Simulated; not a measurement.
# C4H7NOSe at 3 levels of theory: results, times and hardware

C4H7NOSe (SMILES C=C([Se]C)C(N)=O) has 14 atoms, and is taken here as neutral and with spin multiplicity 1. A run at the CCSD(T)/def2-SVP level (151 basis functions) finished in 51 s, on 4 threads of an Arm Neoverse V2. Every run below took under a minute.

Neighbour distances include: C–Se 1.94 to 1.97 Å, C–O 1.22 Å, C–N 1.36 Å, C–C 1.34 to 1.52 Å. Single points, computed with an electronic-structure code. Each one ran with 4 threads of an Arm Neoverse V2.

| Method | Basis | Energy (hartree) | Correlation energy (hartree) | Wall time | Notes |
| --- | --- | --- | --- | --- | --- |
| MP2 | def2-TZVPP (332 functions) | −2686.17375 | −1.36674 | 13 s | 15 frozen orbitals |
| CCSD(T) | def2-SVP (151 functions) | −2685.38688 | −1.20626 | 51 s | 15 frozen orbitals |

No cost ratio is given, since the runs differ in settings.

Another geometry was used too. Neighbour distances include: C–Se 1.93 to 1.96 Å, C–O 1.21 Å, C–N 1.35 Å, C–C 1.33 to 1.50 Å. Single point, computed with an electronic-structure code. Settings: def2-SVP (151 functions); no search from other starts. r²SCAN-D4 took 2.1 s on 4 threads of an Arm Neoverse V2. Result: energy −2687.49144 hartree.

The CCSD(T)/def2-SVP run was launched with `dft run input.yaml --threads 4 --pin off --max-ram 7830MiB --events-out events.jsonl --progress --plain --runs-dir runs`.

Times are wall-clock times, each measured once on a shared host, where other jobs can slow it. The times of the program are those of a development build of December 2026. Unless noted, its times include a search for a lower state from other starts. The results hold for the settings shown, and need not be converged.
